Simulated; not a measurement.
# How long does r²SCAN take for NaAlSe2?

The system is a crystal of composition NaAlSe2. A run at the r²SCAN level (8 atoms, 8×6×4 k mesh) needed 32 s, on 2 threads of an Arm Neoverse V2.

Cell: 8 atoms, space group Pmmn, edges of 3.667, 5.600 and 8.278 Å, angles of 90°, 21.25 Å³ per atom. Single points with forces, stress and bands on a path, run with an electronic-structure code. Settings: an 8×6×4 k mesh; no spin polarisation. Each one ran with 2 threads of an Arm Neoverse V2.
- PBE (plane waves to 420 eV with PAW): 16 s; gap 1.48 eV, pressure 1.4 GPa, largest force 0.101 eV/Å
- r²SCAN (plane waves to 500 eV with PAW): 32 s; gap 1.95 eV, pressure 0.0 GPa, largest force 0.001 eV/Å

No cost ratio is given, since the runs differ in settings.

The r²SCAN run was launched with `dft run input.yaml --threads 2 --pin off --max-ram 3686MiB --backend cpu --events-out ev --progress --plain --runs-dir out`.

Times are wall-clock times, each measured once on a shared host, where other jobs can slow it. The times of the program are those of a development build of December 2026. Gaps are read on the k mesh, which can miss the band edges. The results hold for the settings shown, and need not be converged.
